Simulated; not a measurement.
# Timings for HfC: LDA, r²SCAN and more

The system is a periodic cell of composition HfC. A run at the r²SCAN level (4 atoms, 12×12×6 k mesh) needed 18 s, on 2 threads of an Arm Neoverse V2.

Cell: 4 atoms, edges of 3.851, 3.851 and 4.643 Å, angles of 90°, 90° and 120°, 14.91 Å³ per atom. Single points with forces, stress and populations, run with an electronic-structure code. Settings: a 12×12×6 k mesh; no spin polarisation. Each run used 2 threads of an Arm Neoverse V2.
- LDA (plane waves to 420 eV with PAW): 7.4 s; no gap, pressure −9.4 GPa, largest force 0.030 eV/Å
- PBEsol (plane waves to 420 eV with PAW): 6.9 s; no gap, pressure −5.2 GPa, largest force 0.013 eV/Å
- r²SCAN (plane waves to 500 eV with PAW; also fields on a grid): 18 s; no gap, pressure −1.7 GPa, largest force 0.014 eV/Å

No ratio to LDA is drawn for r²SCAN, since the runs differ in settings.

Starting cell: 4 atoms, space group P6_3mc, edges of 3.723, 3.723 and 6.112 Å, angles of 90°, 90° and 120°, 18.35 Å³ per atom. Relaxation of cell and atoms, run with an electronic-structure code. Settings: plane waves to 500 eV with PAW; a 6×6×4 k mesh; no spin polarisation. r²SCAN took 2.5 min on 1 thread of a virtual AMD Turin (Zen 5). Result: relaxed volume 14.79 Å³/atom, no gap.

The r²SCAN (single point) run was launched with `dft run input.yaml --threads 2 --pin off --max-ram 2662MiB --backend cpu --events-out ev --progress --plain --runs-dir out`.

Each time is the wall time of a single run on a host shared with other jobs, which makes it rough. The times of the program are those of a development build of December 2026. Results belong to these settings; their convergence is not shown here.
